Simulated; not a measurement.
# Si3NH4F: results and run times by method

Si3NH4F has 9 atoms, and is taken here as neutral and with spin multiplicity 1. A run at the r²SCAN-D4/def2-SVP level (102 basis functions) needed 1.0 s, on 2 threads of an Intel Xeon 6975P-C (Granite Rapids). Every run below took under ten seconds.

Neighbour distances: Si–F 1.62 Å, Si–N 1.72 to 1.75 Å, Si–H 1.45 to 1.51 Å. Single points, computed with an electronic-structure code. Each run used 2 threads of an Intel Xeon 6975P-C (Granite Rapids).

| Method | Basis | Energy (hartree) | HOMO–LUMO gap (eV) | Wall time | Notes |
| --- | --- | --- | --- | --- | --- |
| r²SCAN-D4 | def2-SVP (102 functions) | −1024.93324 | 1.70 | 1.0 s | no search from other starts |
| HF | STO-3G (41 functions) | −1010.88043 | – | 0.14 s |  |

No ratio is drawn from the two times, since the runs differ in settings.

The r²SCAN-D4/def2-SVP run was launched with `dft run input.yaml --threads 2 --pin off --max-ram 4350MiB --events-out events.jsonl --progress --plain --runs-dir runs`.

Times are wall-clock times, each measured once on a shared host, where other jobs can slow it. The times of the program are those of a development build of December 2026. Unless noted, its times include a search for a lower state from other starts. Results belong to these settings; their convergence is not shown here.
